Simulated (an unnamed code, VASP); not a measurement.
# Al16P16: results and run times by method

The system is a slab of composition Al16P16. A run at the HSE06 level (32 atoms, 3×4×1 k mesh) took 17 s in the unnamed code, on one NVIDIA GB200 GPU and 8 threads of an Arm Neoverse V2.

Cell: 32 atoms, edges of 6.338, 3.862 and 37.525 Å, angles of 90°. Single point with forces, populations and analysis of states, run with the unnamed code. Settings: plane waves to 420 eV with PAW; a 3×4×1 k mesh; no spin polarisation. HSE06 took 17 s on one NVIDIA GB200 GPU and 8 threads of an Arm Neoverse V2. Result: gap 2.51 eV, largest force 0.179 eV/Å.

The cell is the same as above. Single point with forces and stress, run with VASP 6.6.1. Settings: plane waves to 400 eV with PAW (Al, P); a 4×6×1 k mesh; no spin polarisation; PBEsol. Result: gap 1.72 eV, largest force 0.021 eV/Å.

The HSE06 run was launched with `dft run in.yaml --threads 8 --pin off --max-ram 118750MiB --runs-dir r --events-out ev --progress --plain --backend cuda --devices 0, --max-vram 170GiB`.

Times are wall-clock times, each measured once on a shared host, where other jobs can slow it. Other jobs may have used the GPU too. The unnamed code was a development build of December 2026, and later builds may differ in speed. Gaps lie between the cell's highest filled and lowest empty level on the k mesh. The results hold for the settings shown, and need not be converged.
